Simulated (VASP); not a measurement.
# Ta3F2 at 2 levels of theory: results, times and hardware

The system is a crystal of composition Ta3F2. A run at the r²SCAN level (5 atoms, 12×12×4 k mesh) finished in 24 min in VASP, with 1 MPI rank on an Intel Xeon.

Cell: 5 atoms, space group Cm, edges of 2.875, 2.875 and 11.927 Å, angles of 93.8°, 93.8° and 63°, 17.51 Å³ per atom. Single points with forces and stress, run with VASP 6.6.1. Settings: a 12×12×4 k mesh; no spin polarisation.
- PBE (plane waves to 520 eV with PAW (F, Ta_pv)): 6.9 min with 1 MPI rank on an Intel Xeon Platinum 8488C (Sapphire Rapids); no gap, pressure 0.1 GPa, largest force 0.054 eV/Å
- r²SCAN (plane waves to 660 eV with PAW (F, Ta_pv)): 24 min with 1 MPI rank on an Intel Xeon; no gap, pressure −3.1 GPa, largest force 0.279 eV/Å

No cost ratio is given, since the runs differ in hardware and settings. The time of r²SCAN includes a first step with PBE, which took 7.8 min.

Each step of the r²SCAN run was launched with `mpirun -np 1 vasp_std > vasp.out`.

Times are wall-clock times, each measured once on a host shared with other jobs, which makes it rough. Results belong to these settings; their convergence is not shown here.
